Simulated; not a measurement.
What PBE and r²SCAN cost for Ba5Hf2N6

The system is a periodic cell of composition Ba5Hf2N6. A run at the r²SCAN level (26 atoms, 5×5×2 k mesh) needed 4.2 min, on 2 threads of an Arm Neoverse V1. Every run below took under five minutes.

Cell: 26 atoms, space group C2/c, edges of 6.761, 6.761 and 14.964 Å, angles of 95.3°, 95.3° and 67.1°, 24.09 Å³ per atom. Single points with forces, stress, populations and field gradients, computed with an electronic-structure code. Settings: a 5×5×2 k mesh; no spin polarisation. Each run used 2 threads of an Arm Neoverse V1.

Method  Basis        Gap (eV)  Pressure (GPa)  Largest force (eV/Å)  Wall time  Notes
PBE     PAW, 420 eV  1.17      −0.8            0.162                 2.8 min    also fields on a grid
r²SCAN  PAW, 500 eV  1.48      −1.9            0.138                 4.2 min

No cost ratio is given, since the runs differ in settings.

The r²SCAN run was launched with:
    dft run input.yaml --threads 2 --pin off --max-ram 5120MiB --backend cpu --events-out ev --progress --plain --runs-dir out

Each time is the wall time of a single run on a shared host, where other jobs can slow it. The program was a development build of December 2026, and later builds may differ in speed. Gaps are read on the k mesh, which can miss the band edges. The results hold for the settings shown, and need not be converged.
